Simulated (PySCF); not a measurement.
# What CAM-B3LYP and PBE0 cost for AsH3F2

AsH3F2 (SMILES F.F[AsH2]) has 6 atoms, and is taken here as neutral and with spin multiplicity 1. An NMR calculation at the PBE0/pcSseg-2 level (177 basis functions) needed 26 s in PySCF, on 1 thread of an Arm Neoverse N1. Every run below took under a minute.

Neighbour distances: As–F 1.78 Å, As–H 1.53 Å, F–H 0.93 Å. No bond of normal length joins AsH2F and HF, which come within 1.72 Å. TDDFT calculation with polarisability, computed with PySCF 2.14.0 (with in-house routines). Settings: def2-TZVPD (161 functions); density fitting. CAM-B3LYP (6 singlets and 2 triplets) took 24 s on 1 thread of an Arm Neoverse N1. Result: lowest singlet excitation 5.27 eV, HOMO–LUMO gap 9.15 eV.

The geometry is the same as above. NMR calculation with field gradients, run with PySCF 2.14.0 (with in-house routines). Settings: pcSseg-2 (177 functions); density fitting. PBE0 took 26 s on 1 thread of an Arm Neoverse N1. Result: mean H shielding 24.73 ppm, HOMO–LUMO gap 6.81 eV.

Times are wall-clock times, each measured once on a host shared with other jobs, which makes it rough. Results belong to these settings; their convergence is not shown here.
